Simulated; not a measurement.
# Timings for CHClF2Si: HF and r²SCAN

CHClF2Si has 6 atoms, and is taken here as neutral and with spin multiplicity 1. A run at the r²SCAN-D4/def2-SVP level (83 basis functions) needed 1.8 s, on 1 thread of an Arm Neoverse V2. Every run below took under ten seconds.

Neighbour distances: C–Cl 1.63 Å, Si–F 1.62 Å, Si–C 1.88 Å, C–H 1.09 Å. No bond of normal length joins CHClFSi and F, which come within 2.11 Å. Single points, run with an electronic-structure code. Each one ran with 1 thread of an Arm Neoverse V2.
- r²SCAN-D4 (def2-SVP, 83 functions; no search from other starts): 1.8 s; energy −987.36278 hartree
- HF (STO-3G, 34 functions): 0.20 s; energy −973.88859 hartree

No ratio is drawn from the two times, since the runs differ in settings.

The r²SCAN-D4/def2-SVP run was launched with `dft run input.yaml --threads 1 --pin off --max-ram 2610MiB --events-out events.jsonl --progress --plain --runs-dir runs`.

Each time is the wall time of a single run on a host shared with other jobs, which makes it rough. The program was a development build of December 2026, and later builds may differ in speed. Unless noted, its times include a search for a lower state from other starts. The results hold for the settings shown, and need not be converged.
